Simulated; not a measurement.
# How long does HSE06 take for C8H8CuN2O2?

C8H8CuN2O2 has 21 atoms, and is taken here with a charge of −1 and with spin multiplicity 1. A run at the HSE06-D4/def2-TZVP level (465 basis functions) finished in 6.5 s, on one NVIDIA H100 GPU and 2 threads of an AMD EPYC 7R13 (Zen 3), building on an earlier run. Every run below took under ten seconds.

Neighbour distances include: Cu–O 1.96 Å, Cu–N 1.97 Å, C–O 1.29 Å, C–N 1.31 Å. Single points, computed with an electronic-structure code. Settings: def2-TZVP (465 functions); no search from other starts; density fitting; started from an earlier run. Hardware for each run: one NVIDIA H100 GPU and 2 threads of an AMD EPYC 7R13 (Zen 3).
- PBE-D4: 5.0 s; energy −2209.56632 hartree, HOMO–LUMO gap 0.11 eV
- r²SCAN-D4: 7.5 s; energy −2210.14345 hartree, HOMO–LUMO gap 0.16 eV
- CAM-B3LYP-D4: 8.6 s; energy −2210.27488 hartree, HOMO–LUMO gap 3.15 eV
- HSE06-D4: 6.5 s; energy −2209.51254 hartree, HOMO–LUMO gap 0.61 eV
- LC-ωPBE: 6.0 s; energy −2209.80070 hartree, HOMO–LUMO gap 5.12 eV

No ratio to PBE-D4 is drawn for the higher levels, because of a start from an earlier run. The highest filled level lies above zero in at least one run, where the extra charge is then held only by the finite basis.

The HSE06-D4 run was launched with `dft run in.yaml --threads 2 --pin off --events-out ev --progress --plain --max-ram 32768MiB --backend cuda --devices 0, --max-vram 18GiB`.

Times are wall-clock times, each measured once on a shared host, where other jobs can slow it. Other jobs may have used the GPU too. The times of the program are those of a development build of December 2026. Results belong to these settings; their convergence is not shown here.
